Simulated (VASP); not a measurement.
# Timings for Cs2YbF6: RPBE and r²SCAN

The system is a crystal of composition Cs2YbF6. A run at the r²SCAN level (9 atoms, 4×4×5 k mesh) took 43 min in VASP, with 4 MPI ranks on an Intel Xeon Platinum 8259CL (Cascade Lake).

Cell: 9 atoms, space group P-3m1, edges of 6.379, 6.379 and 4.991 Å, angles of 90°, 90° and 60°, 19.54 Å³ per atom. Single points with forces and stress, run with VASP 6.6.1. Settings: no spin polarisation.

| Method | Basis | k mesh | Gap (eV) | Pressure (GPa) | Largest force (eV/Å) | Wall time | Hardware |
| --- | --- | --- | --- | --- | --- | --- | --- |
| RPBE | PAW (Cs_sv, F, Yb), 600 eV | 3×3×4 | none | 9.5 | 1.718 | 11 min | 1 MPI rank, Intel Xeon |
| r²SCAN | PAW (Cs_sv, F, Yb), 880 eV | 4×4×5 | 0.11 | 4.3 | 1.232 | 43 min | 4 MPI ranks, Intel Xeon Platinum 8259CL (Cascade Lake) |

No ratio is drawn from the two times, since the runs differ in hardware and settings. The forces show that the atoms are well away from equilibrium. The time of r²SCAN includes a first step with PBE, which took 20 min.

Each step of the r²SCAN run was launched with `mpirun -np 4 vasp_std > vasp.out`.

Each time is the wall time of a single run on a shared host, where other jobs can slow it. Gaps are read on the k mesh, which can miss the band edges. The results hold for the settings shown, and need not be converged.
